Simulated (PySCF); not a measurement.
# The cost of calculations on CH8B3N3

CH8B3N3 (SMILES CN1BNBNB1) has 15 atoms, and is taken here as neutral and with spin multiplicity 1. A TDDFT calculation at the PBE0/def2-SVPD level (204 basis functions) needed 24 s in PySCF, on 1 thread of an Intel Xeon Platinum 8488C (Sapphire Rapids). Every run below took under a minute.

Neighbour distances include: C–N 1.45 Å, B–N 1.41 to 1.42 Å, N–H 1.01 Å, C–H 1.09 Å. TDDFT calculations with polarisability, computed with PySCF 2.14.0 (with in-house routines). Settings: def2-SVPD (204 functions); density fitting. Each one ran with 1 thread of an Intel Xeon Platinum 8488C (Sapphire Rapids).

| Method | Lowest singlet excitation (eV) | HOMO–LUMO gap (eV) | Wall time | Notes |
| --- | --- | --- | --- | --- |
| CAM-B3LYP | 6.58 | 9.92 | 29 s | 1 singlet and 5 triplets |
| PBE0 | 6.45 | 7.82 | 24 s | 6 singlets and 2 triplets |

No ratio is drawn from the two times, since the runs differ in settings.

Each time is the wall time of a single run on a shared host, where other jobs can slow it. The results hold for the settings shown, and need not be converged.
